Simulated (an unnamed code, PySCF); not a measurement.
# Timings for C3H9BS: r²SCAN, CCSD(T) and more

C3H9BS (SMILES BSC(C)C) has 14 atoms, and is taken here as neutral and with spin multiplicity 1. A run at the CCSD(T)/def2-SVP level (119 basis functions) finished in 13 s in the unnamed code, on 2 threads of an Intel Xeon at 2.7 GHz.

Neighbour distances include: C–S 1.86 Å, B–S 1.76 Å, C–C 1.53 Å, C–H 1.10 Å. Single points, run with the unnamed code. Each run used 2 threads of an Intel Xeon at 2.7 GHz.

| Method | Basis | Energy (hartree) | Correlation energy (hartree) | Wall time | Notes |
| --- | --- | --- | --- | --- | --- |
| MP2 | def2-TZVPP (292 functions) | −541.95206 | −0.81361 | 11 s | 9 frozen orbitals |
| CCSD(T) | def2-SVP (119 functions) | −541.59505 | −0.74919 | 13 s | 9 frozen orbitals |

No ratio is drawn from the two times, since the runs differ in settings.

Another geometry was used too. Neighbour distances include: C–S 1.86 Å, B–S 1.74 Å, C–C 1.52 Å, C–H 1.09 Å. NMR calculation with field gradients, run with PySCF 2.14.0 (with in-house routines). Settings: pcSseg-1 (137 functions); density fitting; PBE0. Result: mean C shielding 151.2 ppm, mean H shielding 28.83 ppm, HOMO–LUMO gap 6.80 eV.

Neighbour distances include: C–S 1.86 Å, B–S 1.74 Å, C–C 1.52 Å, C–H 1.09 Å. Single point, computed with the unnamed code. Settings: def2-SVP (119 functions); no search from other starts. r²SCAN-D4 took 1.9 s on 2 threads of an Intel Xeon at 2.7 GHz. Result: energy −542.43894 hartree.

The CCSD(T)/def2-SVP run was launched with `dft run input.yaml --threads 2 --pin off --max-ram 4350MiB --events-out events.jsonl --progress --plain --runs-dir runs`.

Each time is the wall time of a single run on a shared host, where other jobs can slow it. The times of the unnamed code are those of a development build of December 2026. Unless noted, its times include a search for a lower state from other starts. The results hold for the settings shown, and need not be converged.
